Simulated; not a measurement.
# The cost of calculations on MgZn2TeSe2

The system is a crystal of composition MgZn2TeSe2. A run at the r²SCAN level (12 atoms, 4×4×4 k mesh) finished in 1.9 min, on 1 thread of an Arm Neoverse V2. Every run below took under ten minutes.

Cell: 12 atoms, space group Cmc2_1, edges of 7.359, 7.359 and 6.859 Å, angles of 90°, 90° and 59.5°, 26.68 Å³ per atom. Single points with forces and stress, run with an electronic-structure code. Settings: a 4×4×4 k mesh; no spin polarisation. Hardware for each run: 1 thread of an Arm Neoverse V2.

| Method | Basis | Gap (eV) | Pressure (GPa) | Largest force (eV/Å) | Wall time | Notes |
| --- | --- | --- | --- | --- | --- | --- |
| PBE | PAW, 420 eV | 1.61 | 0.0 | 0.006 | 5.1 min | also DOS, populations and fields on a grid |
| r²SCAN | PAW, 500 eV | 2.22 | −1.5 | 0.052 | 1.9 min |  |

No cost ratio is given, since the runs differ in settings.

The r²SCAN run was launched with `dft run input.yaml --threads 1 --pin off --max-ram 2560MiB --backend cpu --events-out ev --progress --plain --runs-dir out`.

Each time is the wall time of a single run on a shared host, where other jobs can slow it. The times of the program are those of a development build of December 2026. Gaps are read on the k mesh, which can miss the band edges. The results hold for the settings shown, and need not be converged.
